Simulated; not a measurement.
# How long does r²SCAN take for CH7BSiZn?

CH7BSiZn has 11 atoms, and is taken here as neutral and with spin multiplicity 1. A run at the r²SCAN-D4/def2-SVP level (112 basis functions) took 6.7 s, on 2 threads of an AMD EPYC (Zen 3).

Neighbour distances include: Si–C 1.94 Å, B–C 1.54 Å, Si–H 1.47 Å, C–H 1.09 Å. No bond of normal length joins CH7BSi and Zn, which come within 2.84 Å. Single points, computed with an electronic-structure code. Hardware for each run: 2 threads of an AMD EPYC (Zen 3).
- r²SCAN-D4 (def2-SVP, 112 functions; no search from other starts): 6.7 s; energy −2135.51689 hartree
- HF (STO-3G, 44 functions): 51 s; energy −2108.61027 hartree

No cost ratio is given, since the runs differ in settings.

The r²SCAN-D4/def2-SVP run was launched with `dft run input.yaml --threads 2 --pin off --max-ram 4350MiB --events-out events.jsonl --progress --plain --runs-dir runs`.

Each time is the wall time of a single run on a shared host, where other jobs can slow it. The times of the program are those of a development build of December 2026. Unless noted, its times include a search for a lower state from other starts. Results belong to these settings; their convergence is not shown here.
